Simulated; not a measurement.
# H2SO3: results and run times by method

H2SO3 (SMILES O.O=S=O) has 6 atoms, and is taken here as neutral and with spin multiplicity 1. A run at the CCSD(T)/def2-TZVPPD level (205 basis functions) finished in 13 s, on 4 threads of an AMD EPYC 9R45 (Zen 5). Every run below took under a minute.

Neighbour distances: S–O 1.43 Å, O–H 0.96 Å. No bond of normal length joins H2O and SO2, which come within 2.66 Å. Single points, computed with an electronic-structure code. Hardware for each run: 4 threads of an AMD EPYC 9R45 (Zen 5).

| Method | Basis | Energy (hartree) | Correlation energy (hartree) | HOMO–LUMO gap (eV) | Wall time | Notes |
| --- | --- | --- | --- | --- | --- | --- |
| PBE-D4 | def2-TZVPPD (205 functions) | −624.79789 | – | – | 0.50 s |  |
| revPBE-D4 | def2-TZVPPD (205 functions) | −625.06180 | – | – | 0.50 s |  |
| B97M-V | def2-TZVPPD (205 functions) | −625.00852 | – | – | 1.4 s |  |
| r²SCAN-D4 | def2-TZVPPD (205 functions) | −625.05243 | – | – | 0.75 s |  |
| HF | STO-3G (26 functions) | −615.57403 | – | – | 0.05 s |  |
| B3LYP-D4 | def2-TZVPPD (205 functions) | −625.20595 | – | – | 0.70 s |  |
| HSE06-D4 | def2-TZVPPD (205 functions) | −624.79031 | – | – | 0.70 s |  |
| PBE0-D4 | def2-TZVPPD (205 functions) | −624.80724 | – | 6.21 | 0.65 s |  |
| B2PLYP | def2-TZVPPD (205 functions) | −624.92314 | – | – | 1.2 s | 8 frozen orbitals |
| MP2 | def2-QZVPPD (343 functions) | −624.39008 | −0.99405 | – | 2.9 s | 8 frozen orbitals |
| CCSD(T) | def2-TZVPPD (205 functions) | −624.33845 | −0.96468 | – | 13 s | 8 frozen orbitals |

At the same numerical settings on the same kind of machine, B2PLYP/def2-TZVPPD took about 0.89 times as long as B97M-V/def2-TZVPPD, and CCSD(T)/def2-TZVPPD about 9.6 times. A ratio under one can come from fewer iterations or a quieter host. No ratio to B97M-V/def2-TZVPPD is drawn for the other higher levels, because of different settings or a very short run.

The CCSD(T)/def2-TZVPPD run was launched with `dft run in.yaml --threads 4 --pin off --events-out ev --progress --plain --max-ram 9574MiB`.

Times are wall-clock times, each measured once on a shared host, where other jobs can slow it. The program was a development build of December 2026, and later builds may differ in speed. Unless noted, its times include a search for a lower state from other starts. Results belong to these settings; their convergence is not shown here.
